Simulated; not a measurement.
# How long does CCSD(T) take for C4H9O2P?

C4H9O2P (SMILES CC(=O)C[PH](C)=O) has 16 atoms, and is taken here as neutral and with spin multiplicity 1. A run at the CCSD(T)/def2-SVP level (147 basis functions) needed 35 s, on 4 threads of an Arm Neoverse V1. Every run below took under a minute.

Neighbour distances include: P–O 1.50 Å, C–P 1.82 to 1.85 Å, C–O 1.21 Å, C–C 1.51 to 1.53 Å. Single points, computed with an electronic-structure code. Hardware for each run: 4 threads of an Arm Neoverse V1.
- MP2 (def2-TZVPP, 354 functions; 11 frozen orbitals): 9.9 s; energy −648.65543 hartree, correlation energy −1.30375 hartree
- CCSD(T) (def2-SVP, 147 functions; 11 frozen orbitals): 35 s; energy −647.99326 hartree, correlation energy −1.14275 hartree

No cost ratio is given, since the runs differ in settings.

Another geometry was used too. Neighbour distances include: P–O 1.46 Å, C–P 1.82 to 1.85 Å, C–O 1.21 Å, C–C 1.50 to 1.51 Å. Single point, computed with an electronic-structure code. Settings: def2-SVP (147 functions); no search from other starts. r²SCAN-D4 took 2.3 s on 4 threads of an Arm Neoverse V1. Result: energy −649.12876 hartree.

The CCSD(T)/def2-SVP run was launched with `dft run input.yaml --threads 4 --pin off --max-ram 7830MiB --events-out events.jsonl --progress --plain --runs-dir runs`.

Times are wall-clock times, each measured once on a shared host, where other jobs can slow it. The times of the program are those of a development build of December 2026. Unless noted, its times include a search for a lower state from other starts. Results belong to these settings; their convergence is not shown here.
